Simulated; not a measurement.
Timings for K8Mg7ZnF24: PBEsol and HSE06

The system is a supercell of composition K8Mg7ZnF24. A run at the HSE06 level (40 atoms, 1×1×1 shifted k mesh) took 83 s, on 8 threads of an Arm Neoverse V1. Every run below took under five minutes.

Cell: 40 atoms, edges of 7.983 Å, angles of 90°, 12.72 Å³ per atom. Single point with forces, populations, fields on a grid and analysis of states, run with an electronic-structure code. Settings: plane waves to 420 eV with PAW; a 1×1×1 shifted k mesh; no spin polarisation; symmetry off. HSE06 took 83 s on 8 threads of an Arm Neoverse V1. Result: gap 9.78 eV, largest force 0.085 eV/Å.

Starting cell: 40 atoms, edges of 7.983 Å, angles of 90°, 12.72 Å³ per atom. Its atoms' positions may differ from those above. Relaxation of the atoms, computed with an electronic-structure code. Further output: populations. Settings: plane waves to 420 eV with PAW; a 1×1×1 shifted k mesh; no spin polarisation; symmetry off. PBEsol took 21 s on 8 threads of an Intel Xeon 6975P-C (Granite Rapids). Result: gap 5.85 eV.

The HSE06 run was launched with:
    dft run in.yaml --threads 8 --pin off --max-ram 13300MiB --runs-dir r --events-out ev --progress --plain

Each time is the wall time of a single run on a host shared with other jobs, which makes it rough. The times of the program are those of a development build of December 2026. Gaps lie between the cell's highest filled and lowest empty level on the k mesh. The 1×1×1 mesh is coarse, and a denser one would cost more. The results hold for the settings shown, and need not be converged.
